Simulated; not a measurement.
# How long does r²SCAN take for CHIO?

CHIO (SMILES [CH-]1O[I+]1) has 4 atoms, and is taken here as neutral and with spin multiplicity 1. A run at the r²SCAN-D4/def2-SVP level (59 basis functions) needed 1.2 s, on 1 thread of an Arm Neoverse V2. Every run below took under ten seconds.

Neighbour distances: O–I 1.95 Å, C–I 2.14 Å, C–O 1.41 Å, C–H 1.11 Å. Single points, computed with an electronic-structure code. Each one ran with 1 thread of an Arm Neoverse V2.
- r²SCAN-D4 (def2-SVP, 59 functions; no search from other starts; core potential): 1.2 s; energy −411.39162 hartree
- HF (STO-3G, 38 functions): 0.30 s; energy −6962.31122 hartree

No ratio is drawn from the two times, since the runs differ in settings.

The r²SCAN-D4/def2-SVP run was launched with `dft run input.yaml --threads 1 --pin off --max-ram 2610MiB --events-out events.jsonl --progress --plain --runs-dir runs`.

Times are wall-clock times, each measured once on a host shared with other jobs, which makes it rough. The times of the program are those of a development build of December 2026. Unless noted, its times include a search for a lower state from other starts. Results belong to these settings; their convergence is not shown here.
